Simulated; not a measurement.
B4Sb3N: results and run times by method

The system is a crystal of composition B4Sb3N. A run at the r²SCAN level (8 atoms, 8×8×8 k mesh) took 66 s, on 4 threads of an AMD EPYC (Zen 3). Every run below took under ten minutes.

Cell: 8 atoms, space group R3m, edges of 11.504 Å, angles of 17.8°, 15.45 Å³ per atom. Single points with forces, stress, bands on a path and fields on a grid, run with an electronic-structure code. Settings: an 8×8×8 k mesh; no spin polarisation. Each run used 4 threads of an AMD EPYC (Zen 3).

Method  Basis        Gap (eV)  Pressure (GPa)  Largest force (eV/Å)  Wall time
PBE     PAW, 420 eV  none      1.5             0.128                 42 s
r²SCAN  PAW, 500 eV  none      0.0             0.000                 66 s

No ratio is drawn from the two times, since the runs differ in settings.

Starting cell: 8 atoms, space group R3m, edges of 11.556 Å, angles of 17.7°, 15.64 Å³ per atom. Relaxation of cell and atoms, run with an electronic-structure code. Further output: fields on a grid. Settings: plane waves to 500 eV with PAW; an 8×8×8 k mesh; no spin polarisation. r²SCAN took 5.4 min on 4 threads of an AMD EPYC (Zen 3). Result: relaxed volume 15.45 Å³/atom, no gap.

The r²SCAN (single point) run was launched with:
    dft run input.yaml --threads 4 --pin off --max-ram 6451MiB --backend cpu --events-out ev --progress --plain --runs-dir out

Times are wall-clock times, each measured once on a host shared with other jobs, which makes it rough. The times of the program are those of a development build of December 2026. The results hold for the settings shown, and need not be converged.
